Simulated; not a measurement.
# What r²SCAN and CCSD(T) cost for CH9NOSSi2

CH9NOSSi2 (SMILES CO[SiH](S)N[SiH3]) has 15 atoms, and is taken here as neutral and with spin multiplicity 1. A run at the CCSD(T)/def2-SVP level (141 basis functions) took 26 s, on 2 threads of an Intel Xeon Platinum 8259CL (Cascade Lake). Every run below took under a minute.

Neighbour distances include: Si–S 2.16 Å, Si–O 1.66 Å, Si–N 1.73 to 1.75 Å, C–O 1.41 Å. Single points, computed with an electronic-structure code. Each one ran with 2 threads of an Intel Xeon Platinum 8259CL (Cascade Lake).

| Method | Basis | Energy (hartree) | Correlation energy (hartree) | Wall time | Notes |
| --- | --- | --- | --- | --- | --- |
| MP2 | def2-TZVPP (345 functions) | −1149.10446 | −1.04794 | 17 s | 18 frozen orbitals |
| CCSD(T) | def2-SVP (141 functions) | −1148.41760 | −0.91981 | 26 s | 18 frozen orbitals |

No ratio is drawn from the two times, since the runs differ in settings.

Another geometry was used too. Neighbour distances include: Si–S 2.16 Å, Si–O 1.61 Å, Si–N 1.71 to 1.73 Å, C–O 1.40 Å. Single point, run with an electronic-structure code. Settings: def2-SVP (141 functions); no search from other starts. r²SCAN-D4 took 3.3 s on 2 threads of an Intel Xeon Platinum 8259CL (Cascade Lake). Result: energy −1150.16556 hartree, HOMO–LUMO gap 6.48 eV.

The CCSD(T)/def2-SVP run was launched with `dft run input.yaml --threads 2 --pin off --max-ram 5220MiB --events-out events.jsonl --progress --plain --runs-dir runs`.

Times are wall-clock times, each measured once on a shared host, where other jobs can slow it. The times of the program are those of a development build of December 2026. Unless noted, its times include a search for a lower state from other starts. The results hold for the settings shown, and need not be converged.
